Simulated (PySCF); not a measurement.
# C7H10F2: results and run times by method

C7H10F2 (SMILES CCC=C(C=CF)CF) has 19 atoms, and is taken here as neutral and with spin multiplicity 1. An NMR calculation at the PBE0/pcSseg-1 level (203 basis functions) needed 85 s in PySCF, on 1 thread of an Intel Xeon at 2.5 GHz. Every run below took under five minutes.

Neighbour distances: C–F 1.33 to 1.38 Å, C–C 1.34 to 1.53 Å, C–H 1.09 to 1.10 Å. TDDFT calculation with polarisability, computed with PySCF 2.14.0 (with in-house routines). Settings: def2-SVPD (266 functions); density fitting; continuum solvent, water. CAM-B3LYP (6 singlets) took 2.4 min on 1 thread of an Intel Xeon at 2.5 GHz. Result: lowest singlet excitation 5.55 eV, HOMO–LUMO gap 8.09 eV.

The geometry is the same as above. NMR calculation, run with PySCF 2.14.0 (with in-house routines). Settings: pcSseg-1 (203 functions); density fitting; continuum solvent, water. PBE0 took 85 s on 1 thread of an Intel Xeon at 2.5 GHz. Result: mean C shielding 86.5 ppm, mean H shielding 27.46 ppm, HOMO–LUMO gap 5.79 eV.

Each time is the wall time of a single run on a shared host, where other jobs can slow it. Results belong to these settings; their convergence is not shown here.
